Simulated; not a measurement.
# The cost of calculations on Zn15Sn16BiP32

The system is a supercell of composition Zn15Sn16BiP32. A run at the HSE06 level (64 atoms, 1×1×1 shifted k mesh) finished in 1.7 min, on one NVIDIA GB300 GPU and 8 threads of an Arm Neoverse V2. Every run below took under five minutes.

Cell: 64 atoms, edges of 11.244, 11.244 and 11.281 Å, angles of 90°, 22.28 Å³ per atom. Single point with forces, populations and analysis of states, computed with an electronic-structure code. Settings: plane waves to 420 eV with PAW; a 1×1×1 shifted k mesh; spin-polarised; symmetry off. HSE06 took 1.7 min on one NVIDIA GB300 GPU and 8 threads of an Arm Neoverse V2. Result: largest force 0.792 eV/Å.

At one k point in this cell, the results of HSE06 may be off. The forces show that the atoms are well away from equilibrium.

Starting cell: 64 atoms, edges of 11.244, 11.244 and 11.281 Å, angles of 90°, 22.28 Å³ per atom. Its atoms' positions may differ from those above. Relaxation of the atoms, run with an electronic-structure code. Further output: populations. Settings: plane waves to 420 eV with PAW; a 1×1×1 shifted k mesh; spin-polarised; symmetry off. PBEsol took 21 s on one NVIDIA GB300 GPU and 8 threads of an Arm Neoverse V2. Result: gap 0.04 eV, net moment 0.75 μB.

The HSE06 run was launched with `dft run in.yaml --threads 8 --pin off --max-ram 118750MiB --runs-dir r --events-out ev --progress --plain --backend cuda --devices 0,`.

Each time is the wall time of a single run on a host shared with other jobs, which makes it rough. Other jobs may have used the GPU too. The times of the program are those of a development build of December 2026. With spin, its times can include a search for a lower state. Gaps lie between the cell's highest filled and lowest empty level on the k mesh. Results belong to these settings; their convergence is not shown here.
